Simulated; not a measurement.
# Timings for C4H8GeNP: HF and r²SCAN

C4H8GeNP (SMILES C=[C](CC#N)[GeH2][PH2]) has 15 atoms, and is taken here as neutral and with spin multiplicity 1. A run at the r²SCAN-D4/def2-SVP level (160 basis functions) finished in 3.9 s, on 2 threads of an Intel Xeon at 2.7 GHz.

Neighbour distances include: Ge–P 2.30 Å, Ge–C 1.97 Å, C–N 1.14 Å, C–C 1.32 to 1.51 Å. Single points, computed with an electronic-structure code. Hardware for each run: 2 threads of an Intel Xeon at 2.7 GHz.

| Method | Basis | Energy (hartree) | HOMO–LUMO gap (eV) | Wall time | Notes |
| --- | --- | --- | --- | --- | --- |
| r²SCAN-D4 | def2-SVP (160 functions) | −2629.61741 | 5.41 | 3.9 s | no search from other starts |
| HF | STO-3G (60 functions) | −2596.65914 | – | 0.90 s |  |

No ratio is drawn from the two times, since the runs differ in settings.

The r²SCAN-D4/def2-SVP run was launched with `dft run input.yaml --threads 2 --pin off --max-ram 5220MiB --events-out events.jsonl --progress --plain --runs-dir runs`.

Times are wall-clock times, each measured once on a shared host, where other jobs can slow it. The program was a development build of December 2026, and later builds may differ in speed. Unless noted, its times include a search for a lower state from other starts. The results hold for the settings shown, and need not be converged.
